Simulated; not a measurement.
# CF3NOZr: results and run times by method

CF3NOZr (SMILES O=C=[N][Zr]([F])([F])[F]) has 7 atoms, and is taken here as neutral and with spin multiplicity 3, which need not be its ground state. A run at the CCSD(T)/def2-SVP level (115 basis functions) finished in 3.4 min, on 2 threads of an Arm Neoverse V1. Every run below took under five minutes.

Neighbour distances: Zr–F 1.91 to 1.98 Å, Zr–N 2.34 Å, C–O 1.16 Å, C–N 1.22 Å. Single points, computed with an electronic-structure code. Settings: unrestricted; core potential. Each one ran with 2 threads of an Arm Neoverse V1.
- MP2 (def2-TZVPP, 242 functions; 6 frozen orbitals): 41 s; energy −514.02813 hartree, correlation energy −1.59970 hartree
- CCSD(T) (def2-SVP, 115 functions; 6 frozen orbitals): 3.4 min; energy −513.09687 hartree, correlation energy −1.26125 hartree

No ratio is drawn from the two times, since the runs differ in settings.

Another geometry was used too. Neighbour distances: Zr–F 1.89 Å, Zr–N 2.03 Å, C–O 1.16 Å, C–N 1.20 Å. Single points, computed with an electronic-structure code. Settings: unrestricted.
- PBEsol (STO-3G, 57 functions): 54 s on 4 threads of an AMD EPYC; energy −3961.70021 hartree
- r²SCAN-D3(BJ)-ATM (def2-TZVPD, 274 functions; core potential; also forces): 3.4 min on 4 threads of an AMD EPYC 7B13 (Zen 3); energy −514.82693 hartree, dipole 2.88 D

No ratio is drawn from the two times, since the runs differ in hardware and settings.

Another geometry was used too. Neighbour distances: Zr–F 1.89 Å, Zr–N 2.03 Å, C–O 1.16 Å, C–N 1.21 Å. Single point, run with an electronic-structure code. Settings: def2-SVPD (166 functions); unrestricted; core potential. PBE0 took 1.9 min on 2 threads of an Arm Neoverse V1. Result: energy −513.97086 hartree.

The CCSD(T)/def2-SVP run was launched with `dft run input.yaml --threads 2 --pin off --max-ram 5220MiB --events-out events.jsonl --progress --plain --runs-dir runs`.

Each time is the wall time of a single run on a shared host, where other jobs can slow it. The program was a development build of December 2026, and later builds may differ in speed. Unless noted, its times include a search for a lower state from other starts. The results hold for the settings shown, and need not be converged.
